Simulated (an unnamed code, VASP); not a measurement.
# How long does G₀W₀@PBE take for SnGeTe2?

The system is a crystal of composition SnGeTe2. A run at the G₀W₀@PBE level (4 atoms, 4×4×2 k mesh) finished in 27 s in the unnamed code, on one NVIDIA H100 GPU and 2 threads of an AMD EPYC 7R13 (Zen 3).

Cell: 4 atoms, space group Cm, edges of 4.516, 4.516 and 7.524 Å, angles of 106°, 106° and 57.3°, 30.63 Å³ per atom. Single points, run with the unnamed code. Settings: no spin polarisation.

| Method | Basis | k mesh | Gap (eV) | Pressure (GPa) | Largest force (eV/Å) | Wall time | Hardware | Notes |
| --- | --- | --- | --- | --- | --- | --- | --- | --- |
| PBE | PAW, 420 eV | 8×8×4 | 0.46 | 0.8 | 0.192 | 21 s | 2 threads, AMD EPYC 7R13 (Zen 3) | also forces, stress and bands on a path |
| r²SCAN | PAW, 500 eV | 8×8×4 | 0.61 | 0.0 | 0.028 | 30 s | 2 threads, AMD EPYC 7R13 (Zen 3) | also forces, stress, bands on a path and fields on a grid |
| HSE06 | PAW, 420 eV | 6×6×4 | 0.81 | −0.4 | 0.028 | 2.2 min | 1 × NVIDIA H100 + 2 threads, AMD EPYC 7R13 (Zen 3) | also forces, stress and bands on a path |
| PBE0 | PAW, 420 eV | 6×6×4 | 1.33 | −0.3 | 0.049 | 2.1 min | 1 × NVIDIA H100 + 2 threads, AMD EPYC 7R13 (Zen 3) | also forces, stress and bands on a path |
| G₀W₀@PBE | PAW, 420 eV | 4×4×2 | 0.65 | – | – | 27 s | 1 × NVIDIA H100 + 2 threads, AMD EPYC 7R13 (Zen 3) | 365 empty bands; screening to 120 eV; contour deformation |

No ratio to PBE is drawn for the higher levels, since the runs differ in hardware or settings. The 0.65 eV of G₀W₀@PBE is a quasiparticle gap; its starting point has 0.53 eV.

The cell is the same as above. Single points, computed with VASP 6.6.1. Settings: no spin polarisation.

| Method | Basis | k mesh | Gap (eV) | Pressure (GPa) | Largest force (eV/Å) | Hardware | Notes |
| --- | --- | --- | --- | --- | --- | --- | --- |
| PBE | PAW (Ge_d, Sn_d, Te), 500 eV | 4×4×2 | 0.53 | 1.0 | 0.056 | 1 MPI rank, Intel Xeon | also forces and stress |
| r²SCAN | PAW (Ge_d, Sn_d, Te), 550 eV | 6×6×4 | 0.65 | 0.0 | 0.016 | 1 MPI rank, Intel Xeon | also forces and stress |
| G₀W₀@PBE | PAW (Ge_d_GW, Sn_d_GW, Te_GW), 500 eV | 4×4×2 | 0.66 | – | – | 1 MPI rank, Intel Xeon 6975P-C (Granite Rapids) | 385 bands; screening to 120 eV; PRECFOCK = Fast |

The 0.66 eV of G₀W₀@PBE is a quasiparticle gap; its starting point has 0.53 eV.

Starting cell: 4 atoms, space group Cm, edges of 4.485, 4.485 and 7.598 Å, angles of 106.1°, 106.1° and 58.2°, 30.80 Å³ per atom. Relaxation of cell and atoms, run with the unnamed code. Further output: fields on a grid. Settings: plane waves to 500 eV with PAW; a 6×6×4 k mesh; no spin polarisation. r²SCAN took 97 s on 2 threads of an AMD EPYC 7R13 (Zen 3). Result: relaxed volume 30.63 Å³/atom, gap 0.65 eV.

The r²SCAN (unnamed code, relaxation) run was launched with `dft run input.yaml --threads 2 --pin off --max-ram 29491MiB --backend cpu --events-out ev --progress --plain --runs-dir out`.

Times are wall-clock times, each measured once on a shared host, where other jobs can slow it. Other jobs may have used the GPU too. The unnamed code was a development build of December 2026, and later builds may differ in speed. Gaps are read on the k mesh, which can miss the band edges. Results belong to these settings; their convergence is not shown here.
